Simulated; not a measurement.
# What PBE and CCSD(T) cost for P5

P5 has 5 atoms, and is taken here with a charge of +1 and with spin multiplicity 1. A run at the CCSD(T)/def2-TZVPP level (210 basis functions) needed 26 s, on 4 threads of an Arm Neoverse V2, building on an earlier run.

Neighbour distances: P–P 1.98 to 2.40 Å. Single points, run with an electronic-structure code. Settings: no search from other starts; started from an earlier run. Hardware for each run: 4 threads of an Arm Neoverse V2.

| Method | Basis | Energy (hartree) | Correlation energy (hartree) | HOMO–LUMO gap (eV) | Wall time | Notes |
| --- | --- | --- | --- | --- | --- | --- |
| LDA | def2-TZVP (185 functions) | −1700.27961 | – | 2.24 | 0.75 s |  |
| PBE-D4 | def2-TZVP (185 functions) | −1705.78428 | – | 2.28 | 1.6 s | also forces |
| r²SCAN-D4 | def2-TZVP (185 functions) | −1706.40580 | – | 2.49 | 2.9 s |  |
| PBE0-D4 | def2-TZVP (185 functions) | −1705.89700 | – | 3.90 | 2.5 s |  |
| PBE-QIDH | def2-TZVP (185 functions) | −1705.43871 | – | – | 3.4 s | 25 frozen orbitals |
| CCSD(T) | def2-TZVPP (210 functions) | −1704.23738 | −0.79742 | – | 26 s | 25 frozen orbitals |

No ratio to PBE-D4/def2-TZVP is drawn for the higher levels, since the runs differ in settings.

The CCSD(T)/def2-TZVPP run was launched with `dft run in.yaml --threads 4 --pin off --events-out ev --progress --plain --max-ram 8704MiB`.

Times are wall-clock times, each measured once on a host shared with other jobs, which makes it rough. The program was a development build of December 2026, and later builds may differ in speed. Results belong to these settings; their convergence is not shown here.
